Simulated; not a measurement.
# The cost of calculations on C2H9GaN2Si

C2H9GaN2Si has 15 atoms, and is taken here as neutral and with spin multiplicity 1. A run at the CCSD(T)/def2-SVP level (151 basis functions) took 36 s, on 4 threads of an Arm Neoverse V1.

Neighbour distances include: Ga–N 1.97 Å, Si–N 1.71 to 1.81 Å, C–N 1.46 Å, Si–H 1.51 Å. Single points, run with an electronic-structure code. Each one ran with 4 threads of an Arm Neoverse V1.

| Method | Basis | Energy (hartree) | Correlation energy (hartree) | Wall time | Notes |
| --- | --- | --- | --- | --- | --- |
| MP2 | def2-TZVPP (340 functions) | −2403.31100 | −1.11358 | 12 s | 18 frozen orbitals |
| CCSD(T) | def2-SVP (151 functions) | −2402.64276 | −1.01367 | 36 s | 18 frozen orbitals |

No ratio is drawn from the two times, since the runs differ in settings.

Another geometry was used too. Neighbour distances include: Ga–N 1.96 Å, Si–N 1.72 to 1.74 Å, C–N 1.43 Å, Si–H 1.47 Å. Single point, computed with an electronic-structure code. Settings: def2-SVP (151 functions); no search from other starts. r²SCAN-D4 took 2.5 s on 4 threads of an Arm Neoverse V1. Result: energy −2404.89935 hartree.

The CCSD(T)/def2-SVP run was launched with `dft run input.yaml --threads 4 --pin off --max-ram 7830MiB --events-out events.jsonl --progress --plain --runs-dir runs`.

Each time is the wall time of a single run on a host shared with other jobs, which makes it rough. The times of the program are those of a development build of December 2026. Unless noted, its times include a search for a lower state from other starts. The results hold for the settings shown, and need not be converged.
